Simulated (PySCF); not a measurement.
# Timings for C7H6Se2: PBE and PBE0

C7H6Se2 (SMILES [Se]=C=[Se].c1ccccc1) has 15 atoms, and is taken here as neutral and with spin multiplicity 1. An NMR calculation at the PBE0/pcSseg-1 level (231 basis functions) finished in 66 s in PySCF, on 1 thread of an Intel Xeon 6975P-C (Granite Rapids). Every run below took under five minutes.

Neighbour distances: C–Se 1.68 Å, C–C 1.38 to 1.39 Å, C–H 1.08 Å. No bond of normal length joins CSe2 and C6H6, which come within 3.56 Å. NMR calculations, computed with PySCF 2.14.0 (with in-house routines). Settings: pcSseg-1 (231 functions); density fitting. Each one ran with 1 thread of an Intel Xeon 6975P-C (Granite Rapids).
- PBE: 74 s; mean C shielding 35.4 ppm, mean H shielding 23.99 ppm, HOMO–LUMO gap 3.00 eV
- PBE0 (also field gradients and a triplet excitation): 66 s; mean C shielding 34.6 ppm, mean H shielding 23.96 ppm, HOMO–LUMO gap 4.62 eV

No ratio is drawn from the two times, since the runs differ in settings.

Each time is the wall time of a single run on a shared host, where other jobs can slow it. Results belong to these settings; their convergence is not shown here.
